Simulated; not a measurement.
How long does full CI take for GaAs?

GaAs has 2 atoms, and is taken here as neutral and with spin multiplicity 3, which need not be its ground state. A run at the full CI/cc-pVDZ level (54 basis functions) needed 18 s, on one NVIDIA H100 GPU and 2 threads of an AMD EPYC 7R13 (Zen 3). Every run below took under five minutes.

Neighbour distances: Ga–As 2.22 Å. Single points, computed with an electronic-structure code.

Method    Basis                        Energy (hartree)  Correlation energy (hartree)  Dipole (D)  Wall time  Hardware                                            Notes
PBE       aug-cc-pVTZ (118 functions)  −4160.13729       –                             –           2.7 s      1 × NVIDIA H100 + 2 threads, AMD EPYC 7R13 (Zen 3)  unrestricted
B97M-V    aug-cc-pVTZ (118 functions)  −4159.97132       –                             –           3.9 s      1 × NVIDIA H100 + 2 threads, AMD EPYC 7R13 (Zen 3)  unrestricted
r²SCAN    aug-cc-pVTZ (118 functions)  −4160.74059       –                             1.71        2.9 s      1 × NVIDIA H100 + 2 threads, AMD EPYC 7R13 (Zen 3)  unrestricted; also forces
HF        aug-cc-pVTZ (118 functions)  −4157.51041       –                             –           19 s       1 thread, AMD EPYC 7R13 (Zen 3)                     unrestricted
B3LYP     aug-cc-pVTZ (118 functions)  −4160.85570       –                             –           3.4 s      1 × NVIDIA H100 + 2 threads, AMD EPYC 7R13 (Zen 3)  unrestricted
PBE0      aug-cc-pVTZ (118 functions)  −4160.23779       –                             1.82        1.8 s      1 × NVIDIA H100 + 2 threads, AMD EPYC 7R13 (Zen 3)  unrestricted; also forces
ωB97M-V   aug-cc-pVTZ (118 functions)  −4160.53496       –                             1.95        3.8 s      1 × NVIDIA H100 + 2 threads, AMD EPYC 7R13 (Zen 3)  unrestricted; also forces
B2PLYP    aug-cc-pVTZ (118 functions)  −4159.93841       –                             –           2.1 s      1 × NVIDIA H100 + 2 threads, AMD EPYC 7R13 (Zen 3)  28 frozen orbitals; unrestricted
MP2       STO-3G (36 functions)        −4144.12621       −0.02354                      –           10 s       1 thread, Arm Neoverse V2                           28 frozen orbitals; unrestricted; scalar-relativistic
RPA@PBE   aug-cc-pVTZ (118 functions)  −4157.76847       −0.29892                      –           3.0 s      1 × NVIDIA H100 + 2 threads, AMD EPYC 7R13 (Zen 3)  28 frozen orbitals; unrestricted
CCSD(T)   aug-cc-pVTZ (118 functions)  −4157.69091       −0.19117                      –           8.0 s      1 × NVIDIA H100 + 2 threads, AMD EPYC 7R13 (Zen 3)  28 frozen orbitals; restricted open-shell; also forces
CCSDT     aug-cc-pVDZ (72 functions)   −4157.52215       −0.16274                      –           46 s       1 thread, Arm Neoverse V2                           28 frozen orbitals; restricted open-shell
CCSDT(Q)  aug-cc-pVTZ (118 functions)  −4157.69293       −0.19320                      –           14 s       1 × NVIDIA H100 + 2 threads, AMD EPYC 7R13 (Zen 3)  28 frozen orbitals; restricted open-shell

No ratio to PBE/aug-cc-pVTZ is drawn for the higher levels, because of different hardware or settings or searches for a lower state. ⟨S²⟩ of the unrestricted determinant reaches 2.74, against 2.00 for a pure spin state. CCSDT(Q)/aug-cc-pVTZ lies 2.02 millihartree below CCSD(T)/aug-cc-pVTZ.

Neighbour distances at the start: Ga–As 2.33 Å. Geometry optimisations, run with an electronic-structure code. Settings: unrestricted.

Method     Basis                      Energy (hartree)  Correlation energy (hartree)  Dipole (D)  Wall time  Hardware                                                Notes
PBE-D4     def2-TZVPP (96 functions)  −4160.06581       –                             1.70        14 s       2 threads, virtual AMD Turin (Zen 5)
r²SCAN-D4  def2-TZVPP (96 functions)  −4160.66574       –                             1.82        24 s       2 threads, virtual AMD Turin (Zen 5)
B3LYP-D4   def2-TZVPP (96 functions)  −4160.78402       –                             1.91        20 s       2 threads, virtual AMD Turin (Zen 5)
MP2        def2-TZVPP (96 functions)  −4157.85535       −0.40572                      –           3.8 min    1 thread, Intel Xeon at 2.5 GHz (Skylake/Cascade Lake)  18 frozen orbitals
CCSD(T)    cc-pV(T+d)Z                −4157.84218       −0.31161                      –           2.5 min    8 threads, Intel Xeon Platinum 8259CL (Cascade Lake)    18 frozen orbitals

No ratio to PBE-D4/def2-TZVPP is drawn for the higher levels, because of different hardware or settings or possibly different numbers of steps.

Neighbour distances: Ga–As 2.33 Å. Single points, computed with an electronic-structure code. Settings: cc-pVDZ (54 functions).

Method   Energy (hartree)  Wall time  Hardware                                            Notes
PBE      −4160.00222       6.5 s      1 thread, AMD EPYC 7R13 (Zen 3)                     unrestricted
full CI  −4157.51846       18 s       1 × NVIDIA H100 + 2 threads, AMD EPYC 7R13 (Zen 3)  28 frozen orbitals; restricted open-shell

No ratio is drawn from the two times, since the runs differ in hardware and settings. A busy host probably lengthened the run of full CI.

The full CI/cc-pVDZ run was launched with:
    dft run in.yaml --threads 2 --pin off --events-out ev --progress --plain --max-ram 24576MiB --backend cuda --devices 0, --max-vram 18GiB

Times are wall-clock times, each measured once on a shared host, where other jobs can slow it. Other jobs may have used the GPU too. The times of the program are those of a development build of December 2026. Unless noted, its times include a search for a lower state from other starts. Results belong to these settings; their convergence is not shown here.
